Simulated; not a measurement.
C6H6BrF at 2 levels of theory: results, times and hardware

C6H6BrF (SMILES FC1=CCCC(Br)=C1) has 14 atoms, and is taken here as neutral and with spin multiplicity 1. A run at the r²SCAN-D4/def2-SVP level (160 basis functions) needed 9.3 s, on 2 threads of an Intel Xeon at 2.5 GHz (Skylake/Cascade Lake). Every run below took under ten seconds.

Neighbour distances: C–Br 1.90 Å, C–F 1.35 Å, C–C 1.33 to 1.53 Å, C–H 1.08 to 1.10 Å. Single points, run with an electronic-structure code. Hardware for each run: 2 threads of an Intel Xeon at 2.5 GHz (Skylake/Cascade Lake).

Method     Basis                     Energy (hartree)  HOMO–LUMO gap (eV)  Wall time  Notes
r²SCAN-D4  def2-SVP (160 functions)  −2905.47034       3.53                9.3 s      no search from other starts
HF         STO-3G (59 functions)     −2870.59573       –                   1.8 s

No cost ratio is given, since the runs differ in settings.

The r²SCAN-D4/def2-SVP run was launched with:
    dft run input.yaml --threads 2 --pin off --max-ram 5220MiB --events-out events.jsonl --progress --plain --runs-dir runs

Times are wall-clock times, each measured once on a host shared with other jobs, which makes it rough. The times of the program are those of a development build of December 2026. Unless noted, its times include a search for a lower state from other starts. Results belong to these settings; their convergence is not shown here.
